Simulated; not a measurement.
# CH5AsS at 3 levels of theory: results, times and hardware

CH5AsS has 8 atoms, and is taken here with a charge of −1 and with spin multiplicity 2. A run at the PBE0-D4/def2-TZVPD level (182 basis functions) finished in 2.6 s, on 4 threads of an Intel Xeon 6975P-C (Granite Rapids), building on an earlier run. Every run below took under ten seconds.

Neighbour distances: As–S 2.23 Å, C–S 1.81 Å, As–H 1.52 Å, C–H 1.09 Å. Single points, computed with an electronic-structure code. Settings: def2-TZVPD (182 functions); unrestricted; no search from other starts; started from an earlier run. Each one ran with 4 threads of an Intel Xeon 6975P-C (Granite Rapids).

| Method | Energy (hartree) | Wall time |
| --- | --- | --- |
| PBE-D4 | −2674.62962 | 1.6 s |
| r²SCAN-D4 | −2675.12533 | 3.1 s |
| PBE0-D4 | −2674.72956 | 2.6 s |

No ratio to PBE-D4 is drawn for r²SCAN-D4 or PBE0-D4, because of a start from an earlier run. The highest filled level lies above zero in at least one run, where the extra charge is then held only by the finite basis.

The PBE0-D4 run was launched with `dft run in.yaml --threads 4 --pin off --events-out ev --progress --plain --max-ram 3916MiB`.

Each time is the wall time of a single run on a shared host, where other jobs can slow it. The times of the program are those of a development build of December 2026. Results belong to these settings; their convergence is not shown here.
